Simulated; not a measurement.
# WGe2: results and run times by method

The system is a crystal of composition WGe2. A run at the r²SCAN level (6 atoms, 10×10×4 k mesh) took 44 s, on 1 thread of an Arm Neoverse V1.

Cell: 6 atoms, space group P4/nmm, edges of 3.534, 3.534 and 7.784 Å, angles of 90°, 16.20 Å³ per atom. Single points with forces and stress, computed with an electronic-structure code. Settings: a 10×10×4 k mesh; no spin polarisation. Each run used 1 thread of an Arm Neoverse V1.
- PBE (plane waves to 420 eV with PAW; also bands on a path, DOS, Bader charges, populations and fields on a grid): 1.7 min; no gap, pressure 0.0 GPa, largest force 0.006 eV/Å
- r²SCAN (plane waves to 500 eV with PAW): 44 s; no gap, pressure −3.9 GPa, largest force 0.078 eV/Å

No cost ratio is given, since the runs differ in settings.

The r²SCAN run was launched with `dft run input.yaml --threads 1 --pin off --max-ram 2560MiB --backend cpu --events-out ev --progress --plain --runs-dir out`.

Each time is the wall time of a single run on a host shared with other jobs, which makes it rough. The times of the program are those of a development build of December 2026. The results hold for the settings shown, and need not be converged.
